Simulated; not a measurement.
# CH2BeBrF at 2 levels of theory: results, times and hardware

CH2BeBrF has 6 atoms, and is taken here as neutral and with spin multiplicity 1. A run at the r²SCAN-D4/def2-SVP level (79 basis functions) took 5.2 s, on 1 thread of an AMD EPYC (Zen 3). Every run below took under ten seconds.

Neighbour distances include: C–Br 2.19 Å, Be–Br 2.12 Å, Be–C 1.58 Å, F–H 0.99 Å. No bond of normal length joins CHBeBr and HF, which come within 1.64 Å. Single points, run with an electronic-structure code. Hardware for each run: 1 thread of an AMD EPYC (Zen 3).
- r²SCAN-D4 (def2-SVP, 79 functions; no search from other starts): 5.2 s; energy −2727.39235 hartree
- HF (STO-3G, 35 functions): 1.7 s; energy −2695.49185 hartree

No ratio is drawn from the two times, since the runs differ in settings.

The r²SCAN-D4/def2-SVP run was launched with `dft run input.yaml --threads 1 --pin off --max-ram 2610MiB --events-out events.jsonl --progress --plain --runs-dir runs`.

Each time is the wall time of a single run on a host shared with other jobs, which makes it rough. The times of the program are those of a development build of December 2026. Unless noted, its times include a search for a lower state from other starts. Results belong to these settings; their convergence is not shown here.
